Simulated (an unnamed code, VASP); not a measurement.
The cost of calculations on In3GaN4

The system is an interface cell of composition In3GaN4. A run at the HSE06 level (8 atoms, 4×4×1 k mesh) finished in 63 min in VASP, with 1 MPI rank on an Intel Xeon Platinum 8259CL (Cascade Lake).

Cell: 8 atoms, edges of 3.526, 3.526 and 9.417 Å, angles of 90°. Single points with forces and stress, run with VASP 6.6.1. Settings: plane waves to 520 eV with PAW (Ga_d, In_d, N); no spin polarisation.

Method  k mesh  Gap (eV)  Largest force (eV/Å)  Wall time  Hardware                                               Notes
PBEsol  6×6×2   none      0.024                 78 s       1 MPI rank, AMD EPYC (Zen 5)
HSE06   4×4×1   0.90      0.039                 63 min     1 MPI rank, Intel Xeon Platinum 8259CL (Cascade Lake)  also fields on a grid

No cost ratio is given, since the runs differ in hardware and settings. The time of HSE06 includes a first step with PBE, which took 89 s.

The cell is the same as above. Single point with forces, populations and analysis of states, run with the unnamed code. Settings: plane waves to 420 eV with PAW; a 4×4×1 k mesh; no spin polarisation. HSE06 result: gap 0.90 eV, largest force 0.053 eV/Å.

Each step of the HSE06 (VASP) run was launched with:
    mpirun -np 1 vasp_std > vasp.out

Times are wall-clock times, each measured once on a host shared with other jobs, which makes it rough. The unnamed code was a development build of December 2026. Gaps lie between the cell's highest filled and lowest empty level on the k mesh. Results belong to these settings; their convergence is not shown here.
